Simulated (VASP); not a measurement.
Timings for Cu4Zn: PBEsol and r²SCAN

The system is a slab of composition Cu4Zn. A run at the r²SCAN level (5 atoms, 14×14×1 k mesh) finished in 13 min in VASP, with 1 MPI rank on an AMD EPYC (Zen 5).

Cell: 5 atoms, edges of 2.520, 3.563 and 21.039 Å, angles of 90°. Single point with forces, stress and fields on a grid, run with VASP 6.6.1. Settings: plane waves to 520 eV with PAW (Cu, Zn); a 16×12×1 k mesh; no spin polarisation. PBEsol took 7.8 min with 1 MPI rank on an AMD EPYC (Zen 5). Result: no gap, largest force 0.219 eV/Å.

Another structure of this composition: 5 atoms, edges of 2.529, 2.529 and 23.153 Å, angles of 90°. Single point with forces and stress, run with VASP 6.6.1. Settings: plane waves to 520 eV with PAW (Cu, Zn); a 14×14×1 k mesh; no spin polarisation. r²SCAN took 13 min with 1 MPI rank on an AMD EPYC (Zen 5). Result: no gap, largest force 0.326 eV/Å.

The time of r²SCAN includes a first step with PBE, which took 2.3 min.

Each step of the r²SCAN run was launched with:
    mpirun -np 1 vasp_std > vasp.out

Each time is the wall time of a single run on a host shared with other jobs, which makes it rough. The results hold for the settings shown, and need not be converged.
